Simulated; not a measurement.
# Timings for Si2S: PBE, CCSD(T) and more

Si2S has 3 atoms, and is taken here with a charge of +1 and with spin multiplicity 2. A run at the CCSD(T)/def2-TZVPP level (126 basis functions) needed 3.6 s, on 4 threads of an Arm Neoverse V2, building on an earlier run. Every run below took under ten seconds.

Neighbour distances: Si–S 2.15 Å, Si–Si 2.56 Å. Single points, run with an electronic-structure code. Settings: unrestricted; no search from other starts. Hardware for each run: 4 threads of an Arm Neoverse V2.

| Method | Basis | Energy (hartree) | Correlation energy (hartree) | Wall time | Notes |
| --- | --- | --- | --- | --- | --- |
| BLYP-D4 | def2-TZVP (111 functions) | −976.92591 | – | 1.0 s | started from an earlier run |
| PBE-D4 | def2-TZVP (111 functions) | −976.44817 | – | 0.95 s | started from an earlier run |
| r²SCAN-D4 | def2-TZVP (111 functions) | −976.81503 | – | 2.8 s | started from an earlier run; also forces |
| HF | 6-31G (39 functions) | −974.95137 | – | 0.15 s |  |
| BHLYP-D4 | def2-TZVP (111 functions) | −976.90348 | – | 1.4 s | started from an earlier run |
| HSE06-D4 | def2-TZVP (111 functions) | −976.50150 | – | 1.4 s | started from an earlier run |
| r²SCAN0-D4 | def2-TZVP (111 functions) | −976.79944 | – | 2.8 s | started from an earlier run |
| MP2 | def2-TZVP (111 functions) | −975.46550 | −0.31829 | 0.70 s | 15 frozen orbitals; started from an earlier run |
| RPA@PBE | def2-TZVP (111 functions) | −975.68879 | −0.58107 | 1.4 s | 15 frozen orbitals; started from an earlier run |
| CCSD(T) | def2-TZVPP (126 functions) | −975.52981 | −0.38232 | 3.6 s | 15 frozen orbitals; started from an earlier run |

No ratio to PBE-D4/def2-TZVP is drawn for the higher levels, because of different settings or a start from an earlier run.

The CCSD(T)/def2-TZVPP run was launched with `dft run in.yaml --threads 4 --pin off --events-out ev --progress --plain --max-ram 3916MiB`.

Each time is the wall time of a single run on a host shared with other jobs, which makes it rough. The times of the program are those of a development build of December 2026. The results hold for the settings shown, and need not be converged.
